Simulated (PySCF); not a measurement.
# How long does ωB97X take for AgP3H5?

AgP3H5 has 9 atoms, and is taken here with a charge of +1 and with spin multiplicity 1. A run at the ωB97X-D3(BJ)/def2-TZVP level (181 basis functions) needed 11 s in PySCF, on 1 thread of an Arm Neoverse V1.

Neighbour distances: Ag–P 2.41 Å, P–P 2.22 Å, P–H 1.42 to 1.43 Å. Single points, run with PySCF 2.14.0 (with in-house routines). Settings: def2-TZVP (181 functions); density fitting; core potential. Hardware for each run: 1 thread of an Arm Neoverse V1.
- PBE-D3(BJ): 20 s; energy −1173.40802 hartree, HOMO–LUMO gap 2.57 eV
- ωB97X-D3(BJ): 11 s; energy −1173.98282 hartree, HOMO–LUMO gap 8.37 eV

No ratio is drawn from the two times, because of possibly different loads on the hosts.

Each time is the wall time of a single run on a shared host, where other jobs can slow it. The results hold for the settings shown, and need not be converged.
